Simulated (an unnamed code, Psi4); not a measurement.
# AgPClF3: results and run times by method

AgPClF3 (SMILES F[P+](F)(F)[Ag-][Cl]) has 6 atoms, and is taken here as neutral and with spin multiplicity 1. A run at the CCSD(T)/def2-TZVPP level (233 basis functions) took 13 min in the unnamed code, on 4 threads of an AMD EPYC.

Neighbour distances: Ag–Cl 2.26 Å, Ag–P 2.27 Å, P–F 1.55 Å. Single points, computed with the unnamed code. Settings: core potential. Each one ran with 4 threads of an AMD EPYC.

| Method | Basis | Energy (hartree) | Correlation energy (hartree) | HOMO–LUMO gap (eV) | Dipole (D) | Wall time | Notes |
| --- | --- | --- | --- | --- | --- | --- | --- |
| LDA | def2-TZVPP (233 functions) | −1243.55539 | – | 3.77 | – | 6.5 s |  |
| revPBE-D4 | def2-TZVPP (233 functions) | −1248.23588 | – | 3.87 | – | 7.5 s |  |
| B97M-V | def2-TZVPP (233 functions) | −1248.09500 | – | 4.24 | – | 17 s |  |
| r²SCAN-D4 | def2-TZVPP (233 functions) | −1248.30366 | – | 4.26 | 5.55 | 15 s | also forces |
| CAM-B3LYP-D4 | def2-TZVPP (233 functions) | −1248.35450 | – | 8.11 | – | 11 s |  |
| HSE06-D4 | def2-TZVPP (233 functions) | −1247.82876 | – | 5.04 | – | 9.5 s |  |
| PBE0-D4 | def2-TZVPP (233 functions) | −1247.85578 | – | 5.81 | – | 10 s |  |
| PBE-QIDH | def2-TZVPP (233 functions) | −1247.59480 | – | – | – | 15 s | 13 frozen orbitals |
| MP2 | def2-QZVPP (399 functions) | −1247.01412 | −1.97085 | – | – | 42 s | 13 frozen orbitals |
| RPA@PBE | def2-TZVPP (233 functions) | −1247.45423 | −2.55215 | – | – | 11 s | 13 frozen orbitals |
| CCSD(T) | def2-TZVPP (233 functions) | −1246.81641 | −1.81432 | – | – | 13 min | 13 frozen orbitals |

At the same numerical settings on the same kind of machine, PBE-QIDH/def2-TZVPP took about as long as B97M-V/def2-TZVPP, RPA@PBE/def2-TZVPP about 0.67 times as long and CCSD(T)/def2-TZVPP about 48 times as long. A ratio under one can come from fewer iterations or a quieter host. No ratio to B97M-V/def2-TZVPP is drawn for MP2/def2-QZVPP, since the runs differ in settings.

Another geometry was used too. Neighbour distances: Ag–Cl 2.26 Å, Ag–P 2.28 Å, P–F 1.55 Å. Single points, computed with Psi4 1.11. Settings: density fitting; core potential. Hardware for each run: 2 threads of an Intel Xeon Platinum 8259CL (Cascade Lake).

| Method | Basis | Energy (hartree) | Correlation energy (hartree) | HOMO–LUMO gap (eV) | Dipole (D) | Notes |
| --- | --- | --- | --- | --- | --- | --- |
| PBE-D4 | def2-TZVPP (233 functions) | −1247.81959 | – | 3.83 | 5.25 |  |
| r²SCAN-D4 | def2-TZVPP (233 functions) | −1248.30354 | – | 4.26 | 5.55 |  |
| ωB97M-V | def2-TZVPP (233 functions) | −1248.25104 | – | 9.83 | 5.93 |  |
| MP2 | def2-QZVPP (399 functions) | −1247.01340 | −1.97036 | – | – | 13 frozen orbitals; density fitting for correlation |

No ratio to PBE-D4/def2-TZVPP is drawn for r²SCAN-D4/def2-TZVPP, ωB97M-V/def2-TZVPP or MP2/def2-QZVPP, since the runs differ in settings.

The CCSD(T)/def2-TZVPP run was launched with `dft run in.yaml --threads 4 --pin off --events-out ev --progress --plain --max-ram 10444MiB`.

Each time is the wall time of a single run on a host shared with other jobs, which makes it rough. The unnamed code was a development build of December 2026, and later builds may differ in speed. Unless noted, its times include a search for a lower state from other starts. The results hold for the settings shown, and need not be converged.
